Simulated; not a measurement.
# How long does PBE0 take for SiNH2OF2?

SiNH2OF2 (SMILES [NH][Si](O)(F)F) has 7 atoms, and is taken here as neutral and with spin multiplicity 4, which need not be its ground state. A run at the PBE0/def2-TZVPD level (218 basis functions) needed 9.6 s, on 1 thread of an Intel Xeon 6975P-C (Granite Rapids). Every run below took under ten seconds.

Neighbour distances include: Si–F 1.60 Å, Si–O 1.63 Å, Si–N 1.74 Å, O–H 0.97 Å. Single point, run with an electronic-structure code. Settings: def2-TZVPD (218 functions); unrestricted. PBE0 took 9.6 s on 1 thread of an Intel Xeon 6975P-C (Granite Rapids). Result: energy −619.95461 hartree.

Another geometry was used too. Neighbour distances include: Si–F 1.58 Å, Si–O 1.61 Å, Si–N 1.73 Å, O–H 0.96 Å. Single point with forces, computed with an electronic-structure code. Settings: def2-mTZVPP (133 functions); unrestricted. LDA took 2.5 s on 4 threads of an AMD EPYC 7B13 (Zen 3). Result: energy −616.95999 hartree, dipole 2.36 D.

The PBE0/def2-TZVPD run was launched with `dft run input.yaml --threads 1 --pin off --max-ram 2610MiB --events-out events.jsonl --progress --plain --runs-dir runs`.

Each time is the wall time of a single run on a host shared with other jobs, which makes it rough. The times of the program are those of a development build of December 2026. Unless noted, its times include a search for a lower state from other starts. The results hold for the settings shown, and need not be converged.
